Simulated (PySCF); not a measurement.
# USeO at 3 levels of theory: results, times and hardware

USeO has 3 atoms, and is taken here with a charge of +1 and with spin multiplicity 2. A run at the B3LYP level (133 basis functions) took 7.6 s in PySCF, on 4 threads of an Arm Neoverse V2, building on an earlier run. Every run below took under a minute.

Neighbour distances: U–Se 2.42 Å, U–O 1.75 Å. Single points with forces, computed with PySCF 2.14.0. Settings: U Stuttgart RSC 1997 with ECP60, O def2-SVP, Se def2-SVP (133 functions); unrestricted; density fitting; started from an earlier run. Hardware for each run: 4 threads of an Arm Neoverse V2.

| Method | Energy (hartree) | Wall time |
| --- | --- | --- |
| HF | −2949.37885 | 6.8 s |
| B3LYP | −2953.26713 | 7.6 s |
| ωB97X | −2953.11970 | 12 s |

No ratio to HF is drawn for B3LYP or ωB97X, because of a start from an earlier run. ⟨S²⟩ of the unrestricted determinant reaches 1.11, against 0.75 for a pure spin state.

The B3LYP run was launched with `OMP_NUM_THREADS=4 python run.py`.

Times are wall-clock times, each measured once on a shared host, where other jobs can slow it. The results hold for the settings shown, and need not be converged.
